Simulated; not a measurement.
The cost of calculations on CClLi2Si

CClLi2Si (SMILES [C]1[Si][Li]2<-[Cl][Li]12) has 5 atoms, and is taken here as neutral and with spin multiplicity 2. A run at the r²SCAN-D4/def2-SVP level (68 basis functions) took 6.3 s, on 1 thread of an Intel Xeon Platinum 8259CL (Cascade Lake).

Neighbour distances include: Si–C 1.74 Å, Li–Cl 2.18 to 2.25 Å, Li–Si 2.56 Å, Li–C 2.00 Å. Single points, run with an electronic-structure code. Settings: unrestricted. Each run used 1 thread of an Intel Xeon Platinum 8259CL (Cascade Lake).

Method     Basis                    Energy (hartree)  Wall time  Notes
r²SCAN-D4  def2-SVP (68 functions)  −802.46861        6.3 s      no search from other starts
HF         STO-3G (33 functions)    −792.30523        1.1 s

No cost ratio is given, since the runs differ in settings. ⟨S²⟩ of the unrestricted determinant reaches 1.20, against 0.75 for a pure spin state.

The r²SCAN-D4/def2-SVP run was launched with:
    dft run input.yaml --threads 1 --pin off --max-ram 2610MiB --events-out events.jsonl --progress --plain --runs-dir runs

Each time is the wall time of a single run on a shared host, where other jobs can slow it. The times of the program are those of a development build of December 2026. Unless noted, its times include a search for a lower state from other starts. The results hold for the settings shown, and need not be converged.
